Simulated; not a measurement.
# ZnSnSiH4O at 2 levels of theory: results, times and hardware

ZnSnSiH4O has 8 atoms, and is taken here as neutral and with spin multiplicity 1. A run at the r²SCAN-D4/def2-SVP level (109 basis functions) needed 3.0 s, on 2 threads of an Arm Neoverse V2. Every run below took under a minute.

Neighbour distances include: Zn–Sn 3.07 Å, Sn–O 2.40 Å, Zn–Si 2.37 Å, Si–O 1.54 Å. Single points, computed with an electronic-structure code. Each run used 2 threads of an Arm Neoverse V2.
- r²SCAN-D4 (def2-SVP, 109 functions; no search from other starts; core potential): 3.0 s; energy −2360.37551 hartree, HOMO–LUMO gap 2.28 eV
- HF (STO-3G, 63 functions): 12 s; energy −8082.21468 hartree

No ratio is drawn from the two times, since the runs differ in settings.

The r²SCAN-D4/def2-SVP run was launched with `dft run input.yaml --threads 2 --pin off --max-ram 4350MiB --events-out events.jsonl --progress --plain --runs-dir runs`.

Each time is the wall time of a single run on a shared host, where other jobs can slow it. The times of the program are those of a development build of December 2026. Unless noted, its times include a search for a lower state from other starts. Results belong to these settings; their convergence is not shown here.
